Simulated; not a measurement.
How long does CCSD(T) take for C5H3ClF3N?

C5H3ClF3N (SMILES FC(F)(F)c1c[nH]cc1Cl) has 13 atoms, and is taken here as neutral and with spin multiplicity 1. A run at the CCSD(T)/def2-SVP level (159 basis functions) finished in 4.2 min, on 2 threads of an Intel Xeon at 2.5 GHz (Skylake/Cascade Lake). Every run below took under five minutes.

Neighbour distances include: C–Cl 1.71 Å, C–F 1.34 Å, C–N 1.36 to 1.37 Å, C–C 1.38 to 1.49 Å. Single points, computed with an electronic-structure code. Each one ran with 2 threads of an Intel Xeon at 2.5 GHz (Skylake/Cascade Lake).

Method   Basis                       Energy (hartree)  Correlation energy (hartree)  Wall time  Notes
MP2      def2-TZVPP (363 functions)  −1005.49783       −1.91491                      70 s       14 frozen orbitals
CCSD(T)  def2-SVP (159 functions)    −1004.35723       −1.57915                      4.2 min    14 frozen orbitals

No cost ratio is given, since the runs differ in settings.

Another geometry was used too. Neighbour distances include: C–Cl 1.71 Å, C–F 1.34 Å, C–N 1.35 to 1.36 Å, C–C 1.37 to 1.49 Å. Single point, computed with an electronic-structure code. Settings: def2-SVP (159 functions); no search from other starts. r²SCAN-D4 took 6.3 s on 2 threads of an Intel Xeon at 2.5 GHz (Skylake/Cascade Lake). Result: energy −1005.97996 hartree, HOMO–LUMO gap 5.40 eV.

The CCSD(T)/def2-SVP run was launched with:
    dft run input.yaml --threads 2 --pin off --max-ram 5220MiB --events-out events.jsonl --progress --plain --runs-dir runs

Times are wall-clock times, each measured once on a host shared with other jobs, which makes it rough. The program was a development build of December 2026, and later builds may differ in speed. Unless noted, its times include a search for a lower state from other starts. Results belong to these settings; their convergence is not shown here.
